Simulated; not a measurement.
CHMgN at 6 levels of theory: results, times and hardware

CHMgN (SMILES [C-]#[N+][MgH]) has 4 atoms, and is taken here as neutral and with spin multiplicity 1. A geometry optimisation at the MP2/def2-TZVPP level (108 basis functions) took 8.3 s, on 2 threads of an Arm Neoverse V1. Every run below took under ten minutes.

Neighbour distances at the start: Mg–N 1.92 Å, C–N 1.17 Å, Mg–H 1.68 Å. Geometry optimisations, run with an electronic-structure code.

Method     Basis                       Energy (hartree)  Correlation energy (hartree)  Dipole (D)  Wall time  Hardware                                                 Notes
PBE-D4     def2-TZVPP (108 functions)  −293.31244        –                             3.51        5.4 s      2 threads, Arm Neoverse V1
r²SCAN-D4  def2-TZVPP (108 functions)  −293.47064        –                             3.37        9.2 s      2 threads, Arm Neoverse V1
B3LYP-D4   def2-TZVPP (108 functions)  −293.58325        –                             3.43        6.7 s      2 threads, Arm Neoverse V1
B2PLYP     def2-TZVPP (108 functions)  −293.42056        –                             –           20 s       2 threads, Arm Neoverse V1                               3 frozen orbitals
MP2        def2-TZVPP (108 functions)  −293.07239        −0.52430                      –           8.3 s      2 threads, Arm Neoverse V1                               3 frozen orbitals
CCSD(T)    cc-pV(T+d)Z                 −293.00388        −0.45186                      –           5.2 min    4 threads, Intel Xeon at 2.5 GHz (Skylake/Cascade Lake)  3 frozen orbitals

No ratio to PBE-D4/def2-TZVPP is drawn for the higher levels, because of different hardware or settings or possibly different numbers of steps.

The MP2/def2-TZVPP run was launched with:
    dft run input.yaml --threads 2 --pin off --max-ram 5120MiB --backend cpu --events-out ev --progress --plain --runs-dir out

Times are wall-clock times, each measured once on a shared host, where other jobs can slow it. The times of the program are those of a development build of December 2026. Unless noted, its times include a search for a lower state from other starts. The results hold for the settings shown, and need not be converged.
